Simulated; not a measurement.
# What PBE and PBE0 cost for C51H35F3O13S6

C51H35F3O13S6 (SMILES COc1ccc(-c2sc(-c3sc(-c4sc(-c5sc(-c6sc(-c7sc(-c8ccc(C(F)=C(F)F)cc8)c8c7OCCO8)c7c6OCCO7)c6c5OCCO6)c5c4OCCO5)c4c3OCCO4)c3c2OCCO3)cc1) has 108 atoms, and is taken here as neutral and with spin multiplicity 1. A run at the PBE0-D4/def2-SVP level (1221 basis functions) finished in 12 s, on one NVIDIA H100 GPU and 11 threads of an AMD EPYC 7R13 (Zen 3), building on an earlier run.

Neighbour distances include: C–S 1.75 to 1.76 Å, C–F 1.32 to 1.35 Å, C–O 1.36 to 1.43 Å, C–C 1.35 to 1.52 Å. Single points, run with an electronic-structure code. Settings: def2-SVP (1221 functions); no search from other starts; density fitting; started from an earlier run. Each one ran with one NVIDIA H100 GPU and 11 threads of an AMD EPYC 7R13 (Zen 3).

| Method | Energy (hartree) | HOMO–LUMO gap (eV) | Dipole (D) | Wall time | Notes |
| --- | --- | --- | --- | --- | --- |
| PBE-D4 | −5623.31819 | 1.34 | 4.99 | 8.0 s | also forces |
| r²SCAN-D4 | −5626.02188 | 1.44 | 5.29 | 9.5 s | also forces |
| PBE0-D4 | −5623.59653 | 2.52 | – | 12 s |  |

No ratio to PBE-D4 is drawn for r²SCAN-D4 or PBE0-D4, because of different settings or a start from an earlier run.

The PBE0-D4 run was launched with `dft run in.yaml --threads 11 --pin off --events-out ev --progress --plain --max-ram 174080MiB --backend cuda --devices 0, --max-vram 75GiB`.

Times are wall-clock times, each measured once on a host shared with other jobs, which makes it rough. The times of the program are those of a development build of December 2026. The results hold for the settings shown, and need not be converged.
